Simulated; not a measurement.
# Timings for Na21: PBE, RPA@PBE and more

Na21 has 21 atoms, and is taken here with a charge of −1 and with spin multiplicity 1. A run at the RPA@PBE/def2-SVP level (315 basis functions) took 11 s, on one NVIDIA H100 GPU and 2 threads of an AMD EPYC 7R13 (Zen 3), building on an earlier run. Every run below took under a minute.

Neighbour distances: Na–Na 3.27 to 4.12 Å. Single points, run with an electronic-structure code. Settings: no search from other starts. Hardware for each run: one NVIDIA H100 GPU and 2 threads of an AMD EPYC 7R13 (Zen 3).

| Method | Basis | Energy (hartree) | Correlation energy (hartree) | HOMO–LUMO gap (eV) | Wall time | Notes |
| --- | --- | --- | --- | --- | --- | --- |
| PBE | def2-SVP (315 functions) | −3404.79384 | – | 0.29 | 7.0 s | started from an earlier run |
| r²SCAN | def2-TZVP (672 functions) | −3407.76209 | – | 0.32 | 11 s | density fitting; started from an earlier run |
| HF | STO-3G (189 functions) | −3352.34707 | – | 3.14 | 4.4 s |  |
| PBE0 | def2-SVP (315 functions) | −3405.07653 | – | 0.93 | 7.5 s | started from an earlier run |
| MP2 | def2-SVP (315 functions) | −3398.25186 | −0.46805 | – | 9.0 s | 21 frozen orbitals; started from an earlier run |
| RPA@PBE | def2-SVP (315 functions) | −3398.57471 | −0.86157 | – | 11 s | 21 frozen orbitals; started from an earlier run |

No ratio to PBE/def2-SVP is drawn for the higher levels, because of different settings or a start from an earlier run. The highest filled level lies above zero in at least one run, where the extra charge is then held only by the finite basis.

The RPA@PBE/def2-SVP run was launched with `dft run in.yaml --threads 2 --pin off --events-out ev --progress --plain --max-ram 32768MiB --backend cuda --devices 0, --max-vram 18GiB`.

Each time is the wall time of a single run on a host shared with other jobs, which makes it rough. Other jobs may have used the GPU too. The times of the program are those of a development build of December 2026. The results hold for the settings shown, and need not be converged.
